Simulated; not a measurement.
# What PBE and r²SCAN cost for NbOBr

The system is a crystal of composition NbOBr. A relaxation of the atoms at the r²SCAN level (6 atoms, 8×7×3 k mesh) took 5.2 min, on 2 threads of an Arm Neoverse N1, building on an earlier run. Every run below took under ten minutes.

Starting cell: 6 atoms, space group Pmmn, edges of 3.460, 3.853 and 8.478 Å, angles of 90°, 18.84 Å³ per atom. Relaxation of the atoms, computed with an electronic-structure code. Further output: DOS, Bader charges, populations and fields on a grid. Settings: plane waves to 500 eV with PAW; an 8×7×3 k mesh; no spin polarisation; started from an earlier run. r²SCAN took 5.2 min on 2 threads of an Arm Neoverse N1. Result: no gap.

Starting cell: 6 atoms, space group Pmmn, edges of 3.506, 3.905 and 8.592 Å, angles of 90°, 19.61 Å³ per atom. Relaxation of cell and atoms, run with an electronic-structure code. Further output: populations. Settings: plane waves to 420 eV with PAW; a 6×4×2 k mesh; spin-polarised. PBE took 2.6 min on 1 thread of an Arm Neoverse V1. Result: relaxed volume 20.32 Å³/atom, no gap.

The r²SCAN run was launched with `dft run input.yaml --threads 2 --pin off --max-ram 2560MiB --backend cpu --events-out ev --progress --plain --runs-dir out`.

Times are wall-clock times, each measured once on a host shared with other jobs, which makes it rough. The program was a development build of December 2026, and later builds may differ in speed. Results belong to these settings; their convergence is not shown here.
